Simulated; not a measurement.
# How long does r²SCAN take for LiBaH3?

The system is a crystal of composition LiBaH3. A relaxation of cell and atoms at the r²SCAN level (5 atoms, 8×8×8 k mesh) took 17 s, on 1 thread of an Arm Neoverse V2. Every run below took under a minute.

Starting cell: 5 atoms, space group Pm-3m, edges of 4.011 Å, angles of 90°, 12.91 Å³ per atom. Relaxations of cell and atoms, computed with an electronic-structure code. Settings: an 8×8×8 k mesh; no spin polarisation. Each one ran with 1 thread of an Arm Neoverse V2.

| Method | Basis | Relaxed volume (Å³/atom) | Gap (eV) | Wall time |
| --- | --- | --- | --- | --- |
| PBE | PAW, 420 eV | 12.79 | 2.36 | 8.0 s |
| r²SCAN | PAW, 500 eV | 12.79 | 2.89 | 17 s |

No ratio is drawn from the two times, since the runs differ in settings.

The r²SCAN run was launched with `dft run input.yaml --threads 1 --pin off --max-ram 2560MiB --backend cpu --events-out ev --progress --plain --runs-dir out`.

Times are wall-clock times, each measured once on a host shared with other jobs, which makes it rough. The times of the program are those of a development build of December 2026. Gaps are read on the k mesh, which can miss the band edges. Results belong to these settings; their convergence is not shown here.
